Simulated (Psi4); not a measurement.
# BSiH4F at 4 levels of theory: results, times and hardware

BSiH4F has 7 atoms, and is taken here with a charge of +1 and with spin multiplicity 2. A run at the MP3/6-311+G** level (98 basis functions) needed 17 s in Psi4, on 1 thread of an Intel Xeon Platinum 8488C (Sapphire Rapids). Every run below took under five minutes.

Neighbour distances: B–Si 2.04 Å, B–F 1.32 Å, Si–H 1.49 Å, B–H 1.20 Å. Single points, computed with Psi4 1.11. Settings: 6-311+G** (98 functions); unrestricted.
- ωB97M-V: 3.2 min on 1 thread of an Intel Xeon Platinum 8124M (Skylake/Cascade Lake); energy −416.18457 hartree
- ωB97X-V: 1.9 min on 1 thread of an Intel Xeon Platinum 8488C (Sapphire Rapids); energy −416.17115 hartree
- DSD-PBEP86 (7 frozen orbitals; density fitting for correlation): 23 s on 1 thread of an Intel Xeon Platinum 8488C (Sapphire Rapids); energy −415.74515 hartree
- MP3 (7 frozen orbitals): 17 s on 1 thread of an Intel Xeon Platinum 8488C (Sapphire Rapids); energy −415.47964 hartree, correlation energy −0.40390 hartree

No ratio to ωB97M-V is drawn for DSD-PBEP86 or MP3, since the runs differ in hardware and settings.

The MP3 run was launched with `psi4 calc.in calc.out -n 1`.

Times are wall-clock times, each measured once on a host shared with other jobs, which makes it rough. The results hold for the settings shown, and need not be converged.
